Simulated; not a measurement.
C4H7FO: results and run times by method

C4H7FO (SMILES CC1OCC1F) has 13 atoms, and is taken here as neutral and with spin multiplicity 1. A run at the r²SCAN-D4/def2-SVP level (119 basis functions) took 2.1 s, on 2 threads of an Intel Xeon at 2.7 GHz. Every run below took under ten seconds.

Neighbour distances: C–F 1.37 Å, C–O 1.43 to 1.44 Å, C–C 1.52 to 1.54 Å, C–H 1.09 to 1.10 Å. Single points, run with an electronic-structure code. Each one ran with 2 threads of an Intel Xeon at 2.7 GHz.

Method     Basis                     Energy (hartree)  Wall time  Notes
r²SCAN-D4  def2-SVP (119 functions)  −331.23440        2.1 s      no search from other starts
HF         STO-3G (37 functions)     −325.56778        0.30 s

No cost ratio is given, since the runs differ in settings.

The r²SCAN-D4/def2-SVP run was launched with:
    dft run input.yaml --threads 2 --pin off --max-ram 4350MiB --events-out events.jsonl --progress --plain --runs-dir runs

Each time is the wall time of a single run on a host shared with other jobs, which makes it rough. The program was a development build of December 2026, and later builds may differ in speed. Unless noted, its times include a search for a lower state from other starts. Results belong to these settings; their convergence is not shown here.
